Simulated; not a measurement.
# TaH2SClF4 at 2 levels of theory: results, times and hardware

TaH2SClF4 has 9 atoms, and is taken here as neutral and with spin multiplicity 1. A geometry optimisation at the B3LYP/def2-SVP level (134 basis functions) finished in 2.0 min, on 4 threads of an Intel Xeon Platinum 8259CL (Cascade Lake). Every run below took under five minutes.

Neighbour distances at the start: Ta–S 2.49 Å, Ta–F 1.86 to 1.89 Å, Cl–H 1.34 Å, S–H 1.36 Å. No bond of normal length joins TaHSF4 and HCl, which come within 2.60 Å. Geometry optimisation, computed with an electronic-structure code. Settings: def2-SVP (134 functions); core potential. B3LYP took 2.0 min on 4 threads of an Intel Xeon Platinum 8259CL (Cascade Lake). Result: energy −1315.77335 hartree, dipole 1.68 D.

Neighbour distances at the start: Ta–S 2.49 Å, Ta–F 1.84 to 1.87 Å, Cl–H 1.32 Å, S–H 1.34 Å. No bond of normal length joins TaHSF4 and HCl, which come within 2.60 Å. Geometry optimisation, computed with an electronic-structure code. Settings: def2-SVP (134 functions); core potential. HF took 95 s on 2 threads of an Arm Neoverse V1. Result: energy −1312.04193 hartree, dipole 1.76 D.

The B3LYP run was launched with `dft run input.yaml --threads 4 --pin off --max-ram 5120MiB --backend cpu --events-out ev --progress --plain --runs-dir out`.

Times are wall-clock times, each measured once on a shared host, where other jobs can slow it. The times of the program are those of a development build of December 2026. Unless noted, its times include a search for a lower state from other starts. Results belong to these settings; their convergence is not shown here.
